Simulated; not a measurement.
C10H10F2Ti: results and run times by method

C10H10F2Ti (SMILES [F][Ti]12345678([F])([CH]9[CH]1[CH]2[CH]3[CH]94)[CH]1[CH]5[CH]6[CH]7[CH]18) has 23 atoms, and is taken here as neutral and with spin multiplicity 1. A run at the CCSD(T)/def2-TZVPP level (576 basis functions) took 92 s, on one NVIDIA H100 GPU and 11 threads of an AMD EPYC 7R13 (Zen 3).

Neighbour distances: Ti–F 1.82 Å, Ti–C 2.38 to 2.41 Å, C–C 1.40 to 1.42 Å, C–H 1.08 Å. Single points, run with an electronic-structure code. Each run used one NVIDIA H100 GPU and 11 threads of an AMD EPYC 7R13 (Zen 3).

Method     Basis                        Energy (hartree)  Correlation energy (hartree)  HOMO–LUMO gap (eV)  Dipole (D)  Wall time  Notes
LDA        def2-TZVPP (576 functions)   −1429.81728       –                             2.95                –           5.5 s
revPBE-D4  def2-TZVPP (576 functions)   −1436.44825       –                             3.05                –           6.5 s
B97M-V     def2-TZVPP (576 functions)   −1436.40124       –                             3.35                –           5.5 s
r²SCAN-D4  def2-TZVPP (576 functions)   −1436.33527       –                             3.29                3.10        3.4 s      also forces
BHLYP-D4   def2-TZVPP (576 functions)   −1436.29426       –                             7.17                –           3.5 s
HSE06-D4   def2-TZVPP (576 functions)   −1435.76660       –                             4.35                –           5.5 s
PBE0-D4    def2-TZVPP (576 functions)   −1435.80695       –                             5.12                –           3.8 s
PBE-QIDH   def2-TZVPP (576 functions)   −1435.59962       –                             –                   –           6.5 s      17 frozen orbitals
MP2        def2-QZVPP (1077 functions)  −1434.95939       −2.79189                      –                   –           11 s       17 frozen orbitals
RPA@PBE    def2-TZVPP (576 functions)   −1435.94571       −3.99666                      –                   –           10 s       17 frozen orbitals
CCSD(T)    def2-TZVPP (576 functions)   −1434.87308       −2.74419                      –                   –           92 s       17 frozen orbitals

No ratio to LDA/def2-TZVPP is drawn for the higher levels, because of different settings or a GPU on a shared host.

The CCSD(T)/def2-TZVPP run was launched with:
    dft run in.yaml --threads 11 --pin off --events-out ev --progress --plain --max-ram 174080MiB --backend cuda --devices 0, --max-vram 75GiB

Times are wall-clock times, each measured once on a shared host, where other jobs can slow it. The program was a development build of December 2026, and later builds may differ in speed. Unless noted, its times include a search for a lower state from other starts. Results belong to these settings; their convergence is not shown here.
